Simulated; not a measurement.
# What PBEsol and HSE06 cost for Ba32NO31

The system is a supercell of composition Ba32NO31 with a charge of +1 per cell. A run at the HSE06 level (64 atoms, 1×1×1 shifted k mesh) took 4.5 min, on one NVIDIA GB300 GPU and 8 threads of an Arm Neoverse V2. Every run below took under five minutes.

Cell: 64 atoms, edges of 10.981 Å, angles of 90°, 20.69 Å³ per atom. Single point with forces, populations and analysis of states, computed with an electronic-structure code. Settings: plane waves to 420 eV with PAW; a 1×1×1 shifted k mesh; spin-polarised; symmetry off. HSE06 took 4.5 min on one NVIDIA GB300 GPU and 8 threads of an Arm Neoverse V2. Result: gap 1.44 eV, largest force 0.510 eV/Å, net moment 2.00 μB.

The forces show that the atoms are well away from equilibrium.

Starting cell: 64 atoms, edges of 10.981 Å, angles of 90°, 20.69 Å³ per atom. Its atoms' positions may differ from those above. Relaxation of the atoms, computed with an electronic-structure code. Further output: populations. Settings: plane waves to 420 eV with PAW; a 1×1×1 shifted k mesh; spin-polarised; symmetry off. PBEsol took 14 s on one NVIDIA GB300 GPU and 8 threads of an Arm Neoverse V2. Result: gap 0.16 eV, net moment 2.00 μB.

The HSE06 run was launched with `dft run in.yaml --threads 8 --pin off --max-ram 118750MiB --runs-dir r --events-out ev --progress --plain --backend cuda --devices 0,`.

Each time is the wall time of a single run on a shared host, where other jobs can slow it. Other jobs may have used the GPU too. The times of the program are those of a development build of December 2026. With spin, its times can include a search for a lower state. Gaps lie between the cell's highest filled and lowest empty level on the k mesh. Results belong to these settings; their convergence is not shown here.
